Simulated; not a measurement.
# C13H12IO: results and run times by method

C13H12IO has 27 atoms, and is taken here as neutral and with spin multiplicity 2. A run at the PBE0-D4/def2-SVP level (282 basis functions) needed 16 s, on 6 threads of an Intel Xeon Platinum 8488C (Sapphire Rapids).

Neighbour distances: C–I 2.12 to 2.15 Å, C–O 1.34 to 1.43 Å, C–C 1.39 to 1.42 Å, C–H 1.10 to 1.11 Å. Single points, run with an electronic-structure code. Settings: def2-SVP (282 functions); unrestricted; no search from other starts; core potential. Hardware for each run: 6 threads of an Intel Xeon Platinum 8488C (Sapphire Rapids).
- PBE-D4 (started from an earlier run): 6.5 s; energy −874.26352 hartree
- PBE0-D4: 16 s; energy −874.32633 hartree

No cost ratio is given, since the runs differ in settings.

The PBE0-D4 run was launched with `dft run in.yaml --threads 6 --pin off --events-out ev --progress --plain --max-ram 7833MiB`.

Times are wall-clock times, each measured once on a shared host, where other jobs can slow it. The times of the program are those of a development build of December 2026. Results belong to these settings; their convergence is not shown here.
